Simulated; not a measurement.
What PBE and PBE0 cost for SbF5

SbF5 (SMILES [F][Sb]([F])([F])([F])[F]) has 6 atoms, and is taken here as neutral and with spin multiplicity 1. A run at the PBE0-D4/def2-SVPD level (147 basis functions) took 2.4 s, on 4 threads of an Arm Neoverse N1. Every run below took under a minute.

Neighbour distances: Sb–F 1.85 to 1.86 Å. Single points, computed with an electronic-structure code. Settings: core potential. Hardware for each run: 4 threads of an Arm Neoverse N1.

Method     Basis                      Energy (hartree)  Wall time  Notes
LDA        def2-TZVPPD                −736.27289        2.5 s
PBE-D4     def2-TZVPPD                −739.32652        4.0 s
r²SCAN-D4  def2-TZVPPD                −739.69016        7.7 s
B3LYP-D4   def2-TZVPPD                −739.86709        6.6 s
PBE0-D4    def2-SVPD (147 functions)  −738.68744        2.4 s
ωB97M-V    def2-TZVPPD                −739.63845        16 s
B2PLYP     def2-TZVPPD                −739.32683        13 s       9 frozen orbitals

With matching settings and hardware, r²SCAN-D4/def2-TZVPPD took about 1.9 times as long as PBE-D4/def2-TZVPPD, ωB97M-V/def2-TZVPPD about 4.1 times and B2PLYP/def2-TZVPPD about 3.1 times. No ratio to PBE-D4/def2-TZVPPD is drawn for PBE0-D4/def2-SVPD, since the runs differ in settings.

The PBE0-D4/def2-SVPD run was launched with:
    dft run input.yaml --threads 4 --pin off --max-ram 10240MiB --backend cpu --events-out ev --progress --plain --runs-dir out

Each time is the wall time of a single run on a host shared with other jobs, which makes it rough. The program was a development build of December 2026, and later builds may differ in speed. Unless noted, its times include a search for a lower state from other starts. The results hold for the settings shown, and need not be converged.
